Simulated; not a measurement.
# How long does B3LYP take for C2H8BFO?

C2H8BFO has 13 atoms, and is taken here as neutral and with spin multiplicity 1. A geometry optimisation at the B3LYP/def2-SVP level (110 basis functions) took 30 s, on 4 threads of an Arm Neoverse V2.

Neighbour distances at the start include: B–F 1.34 Å, B–O 1.35 Å, B–C 1.57 Å, O–H 0.97 Å. No bond of normal length joins CH4BFO and CH4, which come within 2.13 Å. Geometry optimisation, run with an electronic-structure code. Settings: def2-SVP (110 functions). B3LYP took 30 s on 4 threads of an Arm Neoverse V2. Result: energy −280.87346 hartree, dipole 0.57 D.

Neighbour distances at the start include: B–F 1.32 Å, B–O 1.37 Å, B–C 1.58 Å, O–H 0.95 Å. No bond of normal length joins CH4BFO and CH4, which come within 2.22 Å. Geometry optimisation, computed with an electronic-structure code. Settings: 6-31G* (91 functions). HF took 39 s on 1 thread of an Arm Neoverse V2. Result: energy −279.50539 hartree, dipole 2.79 D.

The B3LYP/def2-SVP run was launched with `dft run input.yaml --threads 4 --pin off --max-ram 5120MiB --backend cpu --events-out ev --progress --plain --runs-dir out`.

Each time is the wall time of a single run on a shared host, where other jobs can slow it. The program was a development build of December 2026, and later builds may differ in speed. Unless noted, its times include a search for a lower state from other starts. The results hold for the settings shown, and need not be converged.
